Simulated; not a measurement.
# The cost of calculations on Hf7BO16

The system is a supercell of composition Hf7BO16. A run at the HSE06 level (24 atoms, 1×1×1 shifted k mesh) needed 39 s, on one NVIDIA H100 GPU and 2 threads of an AMD EPYC 7R13 (Zen 3), building on an earlier run. Every run below took under a minute.

Cell: 24 atoms, edges of 7.471, 6.784 and 7.336 Å, angles of 63.8°, 65.7° and 61.7°, 11.83 Å³ per atom. Single points with forces, run with an electronic-structure code. Settings: a 1×1×1 shifted k mesh; spin-polarised; total moment held. Each one ran with one NVIDIA H100 GPU and 2 threads of an AMD EPYC 7R13 (Zen 3).

| Method | Basis | Gap (eV) | Largest force (eV/Å) | Net moment (μB) | Wall time | Notes |
| --- | --- | --- | --- | --- | --- | --- |
| PBE | PAW (an earlier set), 550 eV | 0.32 | 0.020 | 1.00 | 4.5 s |  |
| r²SCAN | PAW (an earlier set), 500 eV | 0.42 | 0.315 | 1.00 | 9.1 s |  |
| HSE06 | PAW (an earlier set), 420 eV | 1.15 | 1.191 | 1.00 | 39 s | started from an earlier run; also populations, field gradients and analysis of states |

No ratio to PBE is drawn for r²SCAN or HSE06, since the runs differ in settings. At one k point in this cell, the results of HSE06 may be off.

Times are wall-clock times, each measured once on a shared host, where other jobs can slow it. Other jobs may have used the GPU too. The times of the program are those of a development build of December 2026. With spin, its times can include a search for a lower state. Gaps lie between the cell's highest filled and lowest empty level on the k mesh. The 1×1×1 mesh is coarse, and a denser one would cost more. The results hold for the settings shown, and need not be converged.
